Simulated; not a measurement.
# Si3H3OF at 2 levels of theory: results, times and hardware

Si3H3OF (SMILES F[SiH2]O[Si]#[SiH]) has 8 atoms, and is taken here as neutral and with spin multiplicity 1. A run at the r²SCAN-D4/def2-SVP level (97 basis functions) took 1.8 s, on 1 thread of an Intel Xeon 6975P-C (Granite Rapids). Every run below took under ten seconds.

Neighbour distances: Si–Si 2.27 Å, Si–F 1.62 Å, Si–O 1.59 to 1.69 Å, Si–H 1.45 to 1.52 Å. Single points, run with an electronic-structure code. Each one ran with 1 thread of an Intel Xeon 6975P-C (Granite Rapids).

| Method | Basis | Energy (hartree) | HOMO–LUMO gap (eV) | Wall time | Notes |
| --- | --- | --- | --- | --- | --- |
| r²SCAN-D4 | def2-SVP (97 functions) | −1044.78364 | 0.65 | 1.8 s | no search from other starts |
| HF | STO-3G (40 functions) | −1030.36107 | – | 0.20 s |  |

No ratio is drawn from the two times, since the runs differ in settings.

The r²SCAN-D4/def2-SVP run was launched with `dft run input.yaml --threads 1 --pin off --max-ram 2610MiB --events-out events.jsonl --progress --plain --runs-dir runs`.

Times are wall-clock times, each measured once on a shared host, where other jobs can slow it. The times of the program are those of a development build of December 2026. Unless noted, its times include a search for a lower state from other starts. Results belong to these settings; their convergence is not shown here.
